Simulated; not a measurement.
# What LDA and CCSD(T) cost for SnNH5SO

SnNH5SO (SMILES [NH2][SnH]([OH])[SH]) has 9 atoms, and is taken here as neutral and with spin multiplicity 1. A run at the CCSD(T)/def2-TZVPP level (224 basis functions) took 1.9 min, on 4 threads of an Arm Neoverse V2. Every run below took under five minutes.

Neighbour distances include: Sn–S 2.41 Å, Sn–O 1.96 Å, Sn–N 2.01 Å, Sn–H 1.70 Å. Single points, computed with an electronic-structure code. Settings: core potential. Each run used 4 threads of an Arm Neoverse V2.

| Method | Basis | Energy (hartree) | Correlation energy (hartree) | HOMO–LUMO gap (eV) | Dipole (D) | Wall time | Notes |
| --- | --- | --- | --- | --- | --- | --- | --- |
| LDA | def2-TZVPP (224 functions) | −742.87785 | – | 4.40 | – | 1.0 s |  |
| revPBE-D4 | def2-TZVPP (224 functions) | −745.54864 | – | 4.53 | – | 1.5 s |  |
| B97M-V | def2-TZVPP (224 functions) | −745.46908 | – | 5.14 | – | 6.5 s |  |
| r²SCAN-D4 | def2-TZVPP (224 functions) | −745.58880 | – | 5.07 | 1.26 | 3.7 s | also forces |
| BHLYP-D4 | def2-TZVPP (224 functions) | −745.46271 | – | 8.86 | – | 2.3 s |  |
| HSE06-D4 | def2-TZVPP (224 functions) | −745.31107 | – | 6.00 | – | 2.4 s |  |
| PBE0-D4 | def2-TZVPP (224 functions) | −745.32678 | – | 6.78 | – | 2.2 s |  |
| PBE-QIDH | def2-TZVPP (224 functions) | −745.02452 | – | – | – | 4.0 s | 11 frozen orbitals |
| MP2 | def2-QZVPP (416 functions) | −744.48171 | −1.23354 | – | – | 13 s | 11 frozen orbitals |
| RPA@PBE | def2-TZVPP (224 functions) | −744.65552 | −1.48920 | – | – | 4.5 s | 11 frozen orbitals |
| CCSD(T) | def2-TZVPP (224 functions) | −744.25479 | −1.02718 | – | – | 1.9 min | 11 frozen orbitals |

With matching settings and hardware, PBE-QIDH/def2-TZVPP took about 4.0 times as long as LDA/def2-TZVPP, RPA@PBE/def2-TZVPP about 4.5 times and CCSD(T)/def2-TZVPP about 120 times. No ratio to LDA/def2-TZVPP is drawn for r²SCAN-D4/def2-TZVPP or MP2/def2-QZVPP, since the runs differ in settings.

Times are wall-clock times, each measured once on a shared host, where other jobs can slow it. The program was a development build of December 2026, and later builds may differ in speed. Unless noted, its times include a search for a lower state from other starts. The results hold for the settings shown, and need not be converged.
